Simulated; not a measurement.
# How long does PBE0 take for C7H21N3Sn?

C7H21N3Sn has 32 atoms, and is taken here as neutral and with spin multiplicity 3, which need not be its ground state. A run at the PBE0-D4/def2-SVP level (271 basis functions) took 44 s, on 4 threads of an Intel Xeon 6975P-C (Granite Rapids).

Neighbour distances: Sn–N 2.06 Å, Sn–C 2.15 Å, C–N 1.44 to 1.45 Å, C–H 1.11 to 1.12 Å. Single points, computed with an electronic-structure code. Settings: def2-SVP (271 functions); unrestricted; no search from other starts; core potential. Each one ran with 4 threads of an Intel Xeon 6975P-C (Granite Rapids).

| Method | Energy (hartree) | Wall time | Notes |
| --- | --- | --- | --- |
| PBE-D4 | −656.86308 | 10 s | started from an earlier run |
| r²SCAN-D4 | −657.23773 | 20 s | started from an earlier run |
| PBE0-D4 | −656.91104 | 44 s |  |

No ratio to PBE-D4 is drawn for r²SCAN-D4 or PBE0-D4, because of different settings or a start from an earlier run.

The PBE0-D4 run was launched with `dft run in.yaml --threads 4 --pin off --events-out ev --progress --plain --max-ram 6963MiB`.

Each time is the wall time of a single run on a host shared with other jobs, which makes it rough. The program was a development build of December 2026, and later builds may differ in speed. Results belong to these settings; their convergence is not shown here.
